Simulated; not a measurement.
# The cost of calculations on Cu4Br4

Cu4Br4 has 8 atoms, and is taken here with a charge of +1 and with spin multiplicity 2. A run at the PBE0-D4/def2-SVP level (252 basis functions) took 96 s, on 4 threads of an Arm Neoverse V1, building on an earlier run. Every run below took under five minutes.

Neighbour distances: Cu–Br 2.29 to 2.44 Å, Cu–Cu 2.51 to 2.71 Å. Single points, computed with an electronic-structure code. Settings: unrestricted; no search from other starts. Hardware for each run: 4 threads of an Arm Neoverse V1.

| Method | Basis | Energy (hartree) | Wall time | Notes |
| --- | --- | --- | --- | --- |
| PBE-D4 | def2-SVP (252 functions) | −16854.12595 | 22 s | started from an earlier run |
| revPBE-D4 | def2-SVP (252 functions) | −16855.36788 | 22 s | started from an earlier run |
| r²SCAN-D4 | def2-SVP (252 functions) | −16856.58610 | 51 s | started from an earlier run |
| HF | STO-3G (144 functions) | −16660.73912 | 3.0 min |  |
| PBE0-D4 | def2-SVP (252 functions) | −16854.47676 | 96 s | started from an earlier run; also forces |

No ratio to PBE-D4/def2-SVP is drawn for r²SCAN-D4/def2-SVP or PBE0-D4/def2-SVP, because of different settings or a start from an earlier run. ⟨S²⟩ of the unrestricted determinant reaches 6.07, against 0.75 for a pure spin state.

The PBE0-D4/def2-SVP run was launched with `dft run in.yaml --threads 4 --pin off --events-out ev --progress --plain --max-ram 6963MiB`.

Times are wall-clock times, each measured once on a shared host, where other jobs can slow it. The program was a development build of December 2026, and later builds may differ in speed. The results hold for the settings shown, and need not be converged.
